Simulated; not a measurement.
The cost of calculations on WHCl2

WHCl2 has 4 atoms, and is taken here as neutral and with spin multiplicity 2. A run at the CCSDT(Q)/def2-SVP level (73 basis functions) finished in 51 s, on one NVIDIA H100 GPU and 2 threads of an AMD EPYC 7R13 (Zen 3).

Neighbour distances: W–Cl 2.23 Å, W–H 1.70 Å. Single points, run with an electronic-structure code. Settings: def2-SVP (73 functions); core potential.

Method    Energy (hartree)  Correlation energy (hartree)  Wall time  Hardware                                            Notes
PBE       −987.46909        –                             29 s       1 thread, AMD EPYC 7R13 (Zen 3)                     unrestricted
B97M-V    −987.56662        –                             2.3 min    1 thread, AMD EPYC 7R13 (Zen 3)                     unrestricted
r²SCAN    −987.79344        –                             75 s       1 thread, AMD EPYC 7R13 (Zen 3)                     unrestricted
HF        −985.72178        –                             13 s       1 thread, AMD EPYC 7R13 (Zen 3)                     unrestricted
B3LYP     −987.86311        –                             22 s       1 thread, AMD EPYC 7R13 (Zen 3)                     unrestricted
PBE0      −987.49453        –                             30 s       1 thread, AMD EPYC 7R13 (Zen 3)                     unrestricted
ωB97M-V   −987.66770        –                             93 s       1 thread, AMD EPYC 7R13 (Zen 3)                     unrestricted
B2PLYP    −987.30286        –                             33 s       1 thread, AMD EPYC 7R13 (Zen 3)                     14 frozen orbitals; unrestricted
RPA@PBE   −986.34574        −0.68012                      27 s       1 thread, AMD EPYC 7R13 (Zen 3)                     14 frozen orbitals; unrestricted
CCSD(T)   −986.15551        −0.45817                      1.9 min    1 thread, AMD EPYC 7R13 (Zen 3)                     14 frozen orbitals; restricted open-shell
CCSDT(Q)  −986.15810        −0.46076                      51 s       1 × NVIDIA H100 + 2 threads, AMD EPYC 7R13 (Zen 3)  14 frozen orbitals; restricted open-shell

No ratio to PBE is drawn for the higher levels, because of different hardware or settings or searches for a lower state. ⟨S²⟩ of the unrestricted determinant reaches 1.70, against 0.75 for a pure spin state. CCSDT(Q) lies 2.59 millihartree below CCSD(T).

The CCSDT(Q) run was launched with:
    dft run in.yaml --threads 2 --pin off --events-out ev --progress --plain --max-ram 24576MiB --backend cuda --devices 0, --max-vram 18GiB

Times are wall-clock times, each measured once on a shared host, where other jobs can slow it. Other jobs may have used the GPU too. The program was a development build of December 2026, and later builds may differ in speed. Unless noted, its times include a search for a lower state from other starts. The results hold for the settings shown, and need not be converged.
